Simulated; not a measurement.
# SiH2Se2F2: results and run times by method

SiH2Se2F2 (SMILES F[SiH](F)[Se][SeH]) has 7 atoms, and is taken here as neutral and with spin multiplicity 1. A run at the CCSD(T)/def2-SVP level (120 basis functions) finished in 28 s, on 2 threads of an Arm Neoverse V1.

Neighbour distances include: Se–Se 2.35 Å, Si–Se 2.26 Å, Si–F 1.61 Å, Se–H 1.47 Å. Single points, run with an electronic-structure code. Each one ran with 2 threads of an Arm Neoverse V1.

| Method | Basis | Energy (hartree) | Correlation energy (hartree) | Wall time | Notes |
| --- | --- | --- | --- | --- | --- |
| MP2 | def2-TZVPP (228 functions) | −5290.10206 | −1.15647 | 11 s | 25 frozen orbitals |
| CCSD(T) | def2-SVP (120 functions) | −5288.94322 | −0.96962 | 28 s | 25 frozen orbitals |

No cost ratio is given, since the runs differ in settings.

Another geometry was used too. Neighbour distances include: Se–Se 2.31 Å, Si–Se 2.27 Å, Si–F 1.59 Å, Se–H 1.45 Å. Single point, computed with an electronic-structure code. Settings: def2-SVP (120 functions); no search from other starts. r²SCAN-D4 took 2.9 s on 2 threads of an Arm Neoverse V1. Result: energy −5292.69104 hartree, HOMO–LUMO gap 3.67 eV.

The CCSD(T)/def2-SVP run was launched with `dft run input.yaml --threads 2 --pin off --max-ram 5220MiB --events-out events.jsonl --progress --plain --runs-dir runs`.

Each time is the wall time of a single run on a shared host, where other jobs can slow it. The program was a development build of December 2026, and later builds may differ in speed. Unless noted, its times include a search for a lower state from other starts. The results hold for the settings shown, and need not be converged.
